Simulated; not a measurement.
# How long does CCSD(T) take for Al2HOCl?

Al2HOCl has 5 atoms, and is taken here as neutral and with spin multiplicity 1. A run at the CCSD(T)/def2-TZVPP level (171 basis functions) finished in 23 s, on 2 threads of an Arm Neoverse V1. Every run below took under a minute.

Neighbour distances: Al–Cl 2.16 Å, Al–Al 2.82 Å, Al–O 1.85 to 1.93 Å, O–H 0.96 Å. Single points, run with an electronic-structure code. Settings: def2-TZVPP (171 functions). Each one ran with 2 threads of an Arm Neoverse V1.
- PBE-D4: 1.9 s; energy −1020.52326 hartree
- r²SCAN-D4: 4.2 s; energy −1020.92937 hartree
- B3LYP-D4: 2.4 s; energy −1021.12275 hartree
- PBE0-D4: 2.5 s; energy −1020.59789 hartree, HOMO–LUMO gap 3.71 eV
- ωB97M-V: 8.5 s; energy −1020.98954 hartree
- CCSD(T) (16 frozen orbitals): 23 s; energy −1019.56546 hartree, correlation energy −0.61469 hartree

At the same numerical settings on the same kind of machine, r²SCAN-D4 took about 2.2 times as long as PBE-D4, ωB97M-V about 4.5 times and CCSD(T) about 12 times.

The CCSD(T) run was launched with `dft run in.yaml --threads 2 --pin off --events-out ev --progress --plain --max-ram 4352MiB`.

Each time is the wall time of a single run on a host shared with other jobs, which makes it rough. The times of the program are those of a development build of December 2026. Unless noted, its times include a search for a lower state from other starts. The results hold for the settings shown, and need not be converged.
